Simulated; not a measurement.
# AlGeSiH5: results and run times by method

AlGeSiH5 has 8 atoms, and is taken here as neutral and with spin multiplicity 1. A run at the r²SCAN-D4/def2-SVP level (93 basis functions) needed 1.7 s, on 2 threads of an Intel Xeon Platinum 8259CL (Cascade Lake). Every run below took under ten seconds.

Neighbour distances include: Ge–Si 2.47 Å, Al–Si 2.48 Å, Ge–H 1.64 Å, Si–H 1.50 Å. Single points, computed with an electronic-structure code. Each one ran with 2 threads of an Intel Xeon Platinum 8259CL (Cascade Lake).
- r²SCAN-D4 (def2-SVP, 93 functions; no search from other starts): 1.7 s; energy −2611.33886 hartree, HOMO–LUMO gap 1.64 eV
- HF (STO-3G, 41 functions): 0.32 s; energy −2579.11623 hartree

No ratio is drawn from the two times, since the runs differ in settings.

The r²SCAN-D4/def2-SVP run was launched with `dft run input.yaml --threads 2 --pin off --max-ram 4350MiB --events-out events.jsonl --progress --plain --runs-dir runs`.

Times are wall-clock times, each measured once on a shared host, where other jobs can slow it. The times of the program are those of a development build of December 2026. Unless noted, its times include a search for a lower state from other starts. Results belong to these settings; their convergence is not shown here.
